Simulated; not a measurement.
# CdGa63P64: results and run times by method

The system is a supercell of composition CdGa63P64. A run at the HSE06 level (128 atoms, 1×1×1 shifted k mesh) took 6.2 min, on one NVIDIA GB200 GPU and 8 threads of an Arm Neoverse V2. Every run below took under ten minutes.

Cell: 128 atoms, edges of 15.382 Å, angles of 60°, 20.11 Å³ per atom. Single point with forces, populations and analysis of states, run with an electronic-structure code. Settings: plane waves to 420 eV with PAW; a 1×1×1 shifted k mesh; spin-polarised; symmetry off. HSE06 took 6.2 min on one NVIDIA GB200 GPU and 8 threads of an Arm Neoverse V2. Result: largest force 0.295 eV/Å.

At one k point in this cell, the results of HSE06 may be off.

Starting cell: 128 atoms, edges of 15.382 Å, angles of 60°, 20.11 Å³ per atom. Its atoms' positions may differ from those above. Relaxation of the atoms, run with an electronic-structure code. Further output: populations. Settings: plane waves to 420 eV with PAW; a 1×1×1 shifted k mesh; spin-polarised; symmetry off. PBEsol took 18 s on one NVIDIA GB200 GPU and 8 threads of an Arm Neoverse V2. Result: no gap, net moment 0.12 μB.

The HSE06 run was launched with `dft run in.yaml --threads 8 --pin off --max-ram 118750MiB --runs-dir r --events-out ev --progress --plain --backend cuda --devices 0, --max-vram 170GiB`.

Each time is the wall time of a single run on a shared host, where other jobs can slow it. Other jobs may have used the GPU too. The times of the program are those of a development build of December 2026. With spin, its times can include a search for a lower state. The 1×1×1 mesh is coarse, and a denser one would cost more. The results hold for the settings shown, and need not be converged.
